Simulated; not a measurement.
# CH5AlFO: results and run times by method

CH5AlFO has 9 atoms, and is taken here with a charge of +1 and with spin multiplicity 1. A run at the CCSD(T)/def2-TZVP level (160 basis functions) took 27 s, on 2 threads of an AMD EPYC 7R43 (Zen 3).

Neighbour distances include: Al–F 1.64 Å, Al–O 1.66 Å, Al–C 2.14 Å, O–H 0.97 Å. Single points, run with an electronic-structure code. Hardware for each run: 2 threads of an AMD EPYC 7R43 (Zen 3).

| Method | Basis | Energy (hartree) | Correlation energy (hartree) | HOMO–LUMO gap (eV) | Wall time | Notes |
| --- | --- | --- | --- | --- | --- | --- |
| PBE0 | def2-TZVPD (205 functions) | −458.21155 | – | 8.20 | 4.2 s | also forces |
| CCSD(T) | def2-TZVP (160 functions) | −457.74410 | −0.78509 | – | 27 s | 8 frozen orbitals |

No ratio is drawn from the two times, since the runs differ in settings.

Another geometry was used too. Neighbour distances include: Al–F 1.62 Å, Al–O 1.61 Å, Al–C 2.23 Å, O–H 0.95 Å. Single point, computed with an electronic-structure code. Settings: def2-SVP (85 functions); no search from other starts. r²SCAN-D4 took 1.5 s on 2 threads of an AMD EPYC 7R43 (Zen 3). Result: energy −458.06929 hartree, HOMO–LUMO gap 6.60 eV.

The CCSD(T)/def2-TZVP run was launched with `dft run input.yaml --threads 2 --pin off --max-ram 4350MiB --events-out events.jsonl --progress --plain --runs-dir runs`.

Times are wall-clock times, each measured once on a host shared with other jobs, which makes it rough. The program was a development build of December 2026, and later builds may differ in speed. Unless noted, its times include a search for a lower state from other starts. The results hold for the settings shown, and need not be converged.
